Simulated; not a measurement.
How long does CCSD(T) take for CH8GeSi2?

CH8GeSi2 (SMILES [SiH3][SiH]1[CH2][GeH2]1) has 12 atoms, and is taken here as neutral and with spin multiplicity 1. A run at the CCSD(T)/def2-TZVPP level (275 basis functions) took 3.9 min, on 4 threads of an Arm Neoverse V2. Every run below took under five minutes.

Neighbour distances include: Ge–Si 2.31 Å, Ge–C 2.00 Å, Si–Si 2.32 Å, Si–C 1.89 Å. Single points, computed with an electronic-structure code. Each run used 4 threads of an Arm Neoverse V2.

Method     Basis                       Energy (hartree)  Correlation energy (hartree)  HOMO–LUMO gap (eV)  Dipole (D)  Wall time  Notes
PBE-D4     def2-TZVPP (275 functions)  −2698.22761       –                             4.16                0.42        3.3 s      also forces
r²SCAN-D4  def2-TZVPP (275 functions)  −2698.81304       –                             4.57                0.43        7.0 s      also forces
B3LYP-D4   def2-TZVPP (275 functions)  −2699.00891       –                             5.52                0.34        7.0 s      also forces
PBE0-D4    def2-TZVPP (275 functions)  −2698.34953       –                             5.91                –           4.5 s
ωB97X-V    def2-TZVPP (275 functions)  −2698.60508       –                             10.00               –           11 s
B2PLYP     def2-TZVPP (275 functions)  −2698.23873       –                             –                   –           7.5 s      20 frozen orbitals
MP2        def2-QZVPP (526 functions)  −2696.78157       −0.97701                      –                   –           30 s       20 frozen orbitals
CCSD(T)    def2-TZVPP (275 functions)  −2696.51217       −0.76887                      –                   –           3.9 min    20 frozen orbitals

With matching settings and hardware, r²SCAN-D4/def2-TZVPP took about 2.2 times as long as PBE-D4/def2-TZVPP, and B3LYP-D4/def2-TZVPP about 2.2 times. No ratio to PBE-D4/def2-TZVPP is drawn for the other higher levels, since the runs differ in settings.

The CCSD(T)/def2-TZVPP run was launched with:
    dft run in.yaml --threads 4 --pin off --events-out ev --progress --plain --max-ram 10444MiB

Each time is the wall time of a single run on a shared host, where other jobs can slow it. The times of the program are those of a development build of December 2026. Unless noted, its times include a search for a lower state from other starts. Results belong to these settings; their convergence is not shown here.
